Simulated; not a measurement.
# Timings for Ga2N2H8: HF and r²SCAN

Ga2N2H8 has 12 atoms, and is taken here as neutral and with spin multiplicity 1. A run at the r²SCAN-D4/def2-SVP level (132 basis functions) needed 3.3 s, on 2 threads of an Arm Neoverse V2. Every run below took under ten seconds.

Neighbour distances: N–H 1.01 to 1.02 Å. No bond of normal length joins its 6 pieces, which come within 2.08 Å. Single points, run with an electronic-structure code. Each run used 2 threads of an Arm Neoverse V2.

| Method | Basis | Energy (hartree) | HOMO–LUMO gap (eV) | Wall time | Notes |
| --- | --- | --- | --- | --- | --- |
| r²SCAN-D4 | def2-SVP (132 functions) | −3963.28095 | 3.12 | 3.3 s | no search from other starts |
| HF | STO-3G (54 functions) | −3913.45589 | – | 1.9 s |  |

No ratio is drawn from the two times, since the runs differ in settings.

The r²SCAN-D4/def2-SVP run was launched with `dft run input.yaml --threads 2 --pin off --max-ram 6090MiB --events-out events.jsonl --progress --plain --runs-dir runs`.

Times are wall-clock times, each measured once on a host shared with other jobs, which makes it rough. The times of the program are those of a development build of December 2026. Unless noted, its times include a search for a lower state from other starts. Results belong to these settings; their convergence is not shown here.
